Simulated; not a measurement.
# The cost of calculations on LiBNF

LiBNF has 4 atoms, and is taken here as neutral and with spin multiplicity 1. A run at the r²SCAN-D4/def2-SVP level (51 basis functions) finished in 2.9 s, on 1 thread of an AMD EPYC (Zen 3). Every run below took under ten seconds.

Neighbour distances: B–F 1.32 Å, B–N 1.26 Å, Li–N 1.70 Å, Li–B 2.29 Å. Single points, run with an electronic-structure code. Each run used 1 thread of an AMD EPYC (Zen 3).
- r²SCAN-D4 (def2-SVP, 51 functions; no search from other starts): 2.9 s; energy −186.78852 hartree
- HF (STO-3G, 20 functions): 0.81 s; energy −183.53029 hartree

No ratio is drawn from the two times, since the runs differ in settings.

The r²SCAN-D4/def2-SVP run was launched with `dft run input.yaml --threads 1 --pin off --max-ram 2610MiB --events-out events.jsonl --progress --plain --runs-dir runs`.

Each time is the wall time of a single run on a host shared with other jobs, which makes it rough. The program was a development build of December 2026, and later builds may differ in speed. Unless noted, its times include a search for a lower state from other starts. Results belong to these settings; their convergence is not shown here.
